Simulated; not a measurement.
Timings for Si2H5OCl2F: PBE0 and B3LYP

Si2H5OCl2F has 11 atoms, and is taken here as neutral and with spin multiplicity 1. A geometry optimisation at the B3LYP/cc-pVDZ level (125 basis functions) took 1.8 min, on 4 threads of an Arm Neoverse N1. Every run below took under five minutes.

Neighbour distances at the start include: Si–Cl 2.06 Å, Si–F 1.66 Å, Si–O 1.70 Å, Si–H 1.48 to 1.50 Å. No bond of normal length joins SiHCl2F and SiH4O, which come within 2.18 Å. Geometry optimisation, computed with an electronic-structure code. Settings: cc-pVDZ (125 functions). B3LYP took 1.8 min on 4 threads of an Arm Neoverse N1. Result: energy −1677.71175 hartree, dipole 2.38 D.

Neighbour distances at the start include: Si–Cl 2.03 to 2.04 Å, Si–F 1.61 Å, Si–O 1.68 Å, Si–H 1.47 to 1.49 Å. No bond of normal length joins SiHCl2F and SiH4O, which come within 1.87 Å. Geometry optimisation, computed with an electronic-structure code. Settings: def2-SVP (125 functions). PBE0-D4 took 49 s on 4 threads of an Arm Neoverse V1. Result: energy −1676.31891 hartree, dipole 2.27 D.

The B3LYP/cc-pVDZ run was launched with:
    dft run input.yaml --threads 4 --pin off --max-ram 5120MiB --backend cpu --events-out ev --progress --plain --runs-dir out

Times are wall-clock times, each measured once on a host shared with other jobs, which makes it rough. The program was a development build of December 2026, and later builds may differ in speed. Unless noted, its times include a search for a lower state from other starts. The results hold for the settings shown, and need not be converged.
